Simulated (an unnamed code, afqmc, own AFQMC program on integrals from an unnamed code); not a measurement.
# Timings for CH6ClFGeSi: PBE, CCSD(T) and more

CH6ClFGeSi (SMILES C[Si](F)(Cl)[GeH3]) has 11 atoms, and is taken here as neutral and with spin multiplicity 1. A run at the CCSD(T)/def2-TZVPP level (278 basis functions) needed 4.5 min in the unnamed code, on 4 threads of an Intel Xeon Platinum 8259CL (Cascade Lake).

Neighbour distances include: Ge–Si 2.38 Å, Si–Cl 2.06 Å, Si–F 1.60 Å, Si–C 1.85 Å. Single points, computed with the unnamed code. Each run used 4 threads of an Intel Xeon Platinum 8259CL (Cascade Lake).

| Method | Basis | Energy (hartree) | Correlation energy (hartree) | HOMO–LUMO gap (eV) | Dipole (D) | Wall time | Notes |
| --- | --- | --- | --- | --- | --- | --- | --- |
| BLYP-D4 | def2-TZVPP (278 functions) | −2968.50431 | – | 6.11 | – | 2.8 s |  |
| revPBE-D4 | def2-TZVPP (278 functions) | −2968.14438 | – | 6.12 | – | 2.8 s |  |
| B97M-V | def2-TZVPP (278 functions) | −2967.86646 | – | 6.64 | – | 9.5 s |  |
| r²SCAN-D4 | def2-TZVPP (278 functions) | −2968.34999 | – | 6.64 | 1.95 | 6.0 s | also forces |
| BHLYP-D4 | def2-TZVPP (278 functions) | −2968.40884 | – | 10.14 | – | 5.5 s |  |
| HSE06-D4 | def2-TZVPP (278 functions) | −2967.78256 | – | 7.33 | – | 6.0 s |  |
| PBE0-D4 | def2-TZVPP (278 functions) | −2967.80380 | – | 8.10 | – | 5.5 s |  |
| B2PLYP | def2-TZVPP (278 functions) | −2967.76379 | – | – | – | 8.0 s | 21 frozen orbitals |
| MP2 | def2-QZVPP (523 functions) | −2966.22036 | −1.32626 | – | – | 43 s | 21 frozen orbitals |
| RPA@PBE | def2-TZVPP (278 functions) | −2966.36691 | −1.62250 | – | – | 6.5 s | 21 frozen orbitals |
| CCSD(T) | def2-TZVPP (278 functions) | −2965.90661 | −1.08329 | – | – | 4.5 min | 21 frozen orbitals |

With matching settings and hardware, B2PLYP/def2-TZVPP took about 2.9 times as long as BLYP-D4/def2-TZVPP, RPA@PBE/def2-TZVPP about 2.4 times and CCSD(T)/def2-TZVPP about 98 times. No ratio to BLYP-D4/def2-TZVPP is drawn for r²SCAN-D4/def2-TZVPP or MP2/def2-QZVPP, since the runs differ in settings.

Another geometry was used too. Neighbour distances include: Ge–Si 2.38 Å, Si–Cl 2.07 Å, Si–F 1.63 Å, Si–C 1.86 Å. Single points, computed with the unnamed code. Each one ran with one NVIDIA H100 GPU and 1 thread of an AMD EPYC 7R13 (Zen 3).

| Method | Basis | Energy (hartree) | Correlation energy (hartree) | Wall time | Notes |
| --- | --- | --- | --- | --- | --- |
| PBE | def2-TZVP (220 functions) | −2967.66073 | – | 3.1 s | unrestricted |
| r²SCAN | def2-TZVP (220 functions) | −2968.34437 | – | 3.6 s | unrestricted |
| PBE0 | def2-TZVP (220 functions) | −2967.79212 | – | 4.8 s | unrestricted |
| B2PLYP | def2-TZVP (220 functions) | −2967.70884 | – | 4.4 s | 26 frozen orbitals; unrestricted |
| CCSD(T) | def2-TZVPP (278 functions) | −2965.76845 | −0.94688 | 5.5 s | 26 frozen orbitals |

No ratio to PBE/def2-TZVP is drawn for the higher levels, because of different settings or searches for a lower state.

The geometry is the same as just above. Single point, computed with afqmc (an in-house AFQMC program). Settings: def2-SVP (126 functions); 32 correlated electrons; integrals made beforehand. AFQMC/CISD (phaseless, with the CISD trial state; statistical error 0.34 millihartree) result: energy −2964.84836 hartree.

The CCSD(T)/def2-TZVPP (CPU) run was launched with `dft run in.yaml --threads 4 --pin off --events-out ev --progress --plain --max-ram 11315MiB`.

Each time is the wall time of a single run on a shared host, where other jobs can slow it. Other jobs may have used the GPU too. The times of the unnamed code are those of a development build of December 2026. Unless noted, its times include a search for a lower state from other starts. Results belong to these settings; their convergence is not shown here.
